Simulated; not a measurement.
# How long does PBE0 take for Ru7?

Ru7 has 7 atoms, and is taken here with a charge of −1 and with spin multiplicity 8, which need not be its ground state. A run at the PBE0-D4/def2-TZVPD level (280 basis functions) finished in 2.6 min, on 4 threads of an AMD EPYC 7B13 (Zen 3), building on an earlier run. Every run below took under five minutes.

Neighbour distances: Ru–Ru 2.46 to 3.50 Å. Single points, computed with an electronic-structure code. Settings: def2-TZVPD (280 functions); unrestricted; no search from other starts; core potential; started from an earlier run. Hardware for each run: 4 threads of an AMD EPYC 7B13 (Zen 3).
- PBE-D4: 24 s; energy −664.79231 hartree
- r²SCAN-D4 (also forces): 2.4 min; energy −664.79051 hartree
- HF: 2.2 min; energy −658.61687 hartree
- PBE0-D4: 2.6 min; energy −664.28998 hartree

No ratio to PBE-D4 is drawn for r²SCAN-D4 or PBE0-D4, because of different settings or a start from an earlier run. ⟨S²⟩ of the unrestricted determinant reaches 23.39, against 15.75 for a pure spin state.

The PBE0-D4 run was launched with `dft run in.yaml --threads 4 --pin off --events-out ev --progress --plain --max-ram 4787MiB`.

Each time is the wall time of a single run on a shared host, where other jobs can slow it. The times of the program are those of a development build of December 2026. The results hold for the settings shown, and need not be converged.
